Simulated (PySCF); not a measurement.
# What BLYP and PBE0 cost for H3S3At

H3S3At has 7 atoms, and is taken here as neutral and with spin multiplicity 1. A run at the PBE0 level (95 basis functions) took 7.4 s in PySCF, on 2 threads of an Arm Neoverse N1, building on an earlier run. Every run below took under a minute.

Neighbour distances: S–At 2.68 Å, S–H 1.36 Å. Single points with forces, run with PySCF 2.14.0. Settings: At def2-SVP with ECP60, S def2-SVP, H def2-SVP (95 functions); density fitting; started from an earlier run. Each run used 2 threads of an Arm Neoverse N1.
- BLYP: 6.6 s; energy −1458.41224 hartree, HOMO–LUMO gap 2.46 eV, dipole 0.81 D
- TPSS: 11 s; energy −1458.45605 hartree, HOMO–LUMO gap 2.60 eV, dipole 0.90 D
- CAM-B3LYP: 9.8 s; energy −1458.43203 hartree, HOMO–LUMO gap 5.59 eV, dipole 0.88 D
- PBE0: 7.4 s; energy −1458.03029 hartree, HOMO–LUMO gap 3.87 eV, dipole 0.94 D

No ratio to BLYP is drawn for TPSS, CAM-B3LYP or PBE0, because of a start from an earlier run.

The PBE0 run was launched with `OMP_NUM_THREADS=2 python run.py`.

Each time is the wall time of a single run on a shared host, where other jobs can slow it. Results belong to these settings; their convergence is not shown here.
